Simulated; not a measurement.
# What PBE and MP2 cost for C2H6ClHfIO2

C2H6ClHfIO2 has 13 atoms, and is taken here with a charge of +1 and with spin multiplicity 2. A run at the MP2/def2-QZVPP level (641 basis functions) needed 31 s, on one NVIDIA H100 GPU and 2 threads of an AMD EPYC 7R13 (Zen 3). Every run below took under a minute.

Neighbour distances include: Hf–I 2.74 Å, Hf–Cl 2.36 Å, Hf–O 1.89 Å, C–O 1.39 Å. Single points, run with an electronic-structure code. Settings: unrestricted; core potential. Each one ran with one NVIDIA H100 GPU and 2 threads of an AMD EPYC 7R13 (Zen 3).

| Method | Basis | Energy (hartree) | Correlation energy (hartree) | Wall time | Notes |
| --- | --- | --- | --- | --- | --- |
| PBE-D4 | def2-TZVPP (356 functions) | −1035.82287 | – | 19 s |  |
| r²SCAN-D4 | def2-TZVPP (356 functions) | −1036.24831 | – | 33 s |  |
| B3LYP-D4 | def2-TZVPP (356 functions) | −1036.40038 | – | 23 s |  |
| PBE0-D4 | def2-TZVPP (356 functions) | −1035.84590 | – | 14 s |  |
| ωB97M-V | def2-TZVPP (356 functions) | −1036.03561 | – | 44 s |  |
| B2PLYP | def2-TZVPP (356 functions) | −1035.67965 | – | 24 s | 13 frozen orbitals |
| MP2 | def2-TZVPP (356 functions) | −1034.47410 | −1.79385 | 15 s | 13 frozen orbitals |
| MP2 | def2-QZVPP (641 functions) | −1034.79297 | −2.08683 | 31 s | 13 frozen orbitals |

No ratio to PBE-D4/def2-TZVPP is drawn for the higher levels, because of different settings or searches for a lower state.

The MP2/def2-QZVPP run was launched with `dft run in.yaml --threads 2 --pin off --events-out ev --progress --plain --max-ram 20480MiB --backend cuda --devices 0, --max-vram 18GiB`.

Each time is the wall time of a single run on a shared host, where other jobs can slow it. Other jobs may have used the GPU too. The times of the program are those of a development build of December 2026. Unless noted, its times include a search for a lower state from other starts. The results hold for the settings shown, and need not be converged.
